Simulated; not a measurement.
# How long does r²SCAN0 take for C4H9Cl3Ge?

C4H9Cl3Ge (SMILES C[C](C)(C)[Ge]([Cl])([Cl])[Cl]) has 17 atoms, and is taken here as neutral and with spin multiplicity 3, which need not be its ground state. A run at the r²SCAN0/aug-cc-pVDZ level (290 basis functions) took 44 s, on 4 threads of an Arm Neoverse V1. Every run below took under a minute.

Neighbour distances: Ge–Cl 2.14 Å, Ge–C 1.97 Å, C–C 1.52 Å, C–H 1.09 to 1.10 Å. Single point with forces, computed with an electronic-structure code. Settings: 6-31G (120 functions); unrestricted. ωB97X-V took 33 s on 4 threads of an AMD EPYC 7R13 (Zen 3). Result: energy −3614.44665 hartree, dipole 7.95 D.

Another geometry was used too. Neighbour distances: Ge–Cl 2.15 Å, Ge–C 1.96 Å, C–C 1.53 Å, C–H 1.10 Å. Single point, computed with an electronic-structure code. Settings: aug-cc-pVDZ (290 functions); unrestricted; no search from other starts. r²SCAN0 took 44 s on 4 threads of an Arm Neoverse V1. Result: energy −3615.16903 hartree.

The r²SCAN0/aug-cc-pVDZ run was launched with `dft run in.yaml --threads 4 --pin off --events-out ev --progress --plain --max-ram 4787MiB`.

Each time is the wall time of a single run on a shared host, where other jobs can slow it. The program was a development build of December 2026, and later builds may differ in speed. Unless noted, its times include a search for a lower state from other starts. Results belong to these settings; their convergence is not shown here.
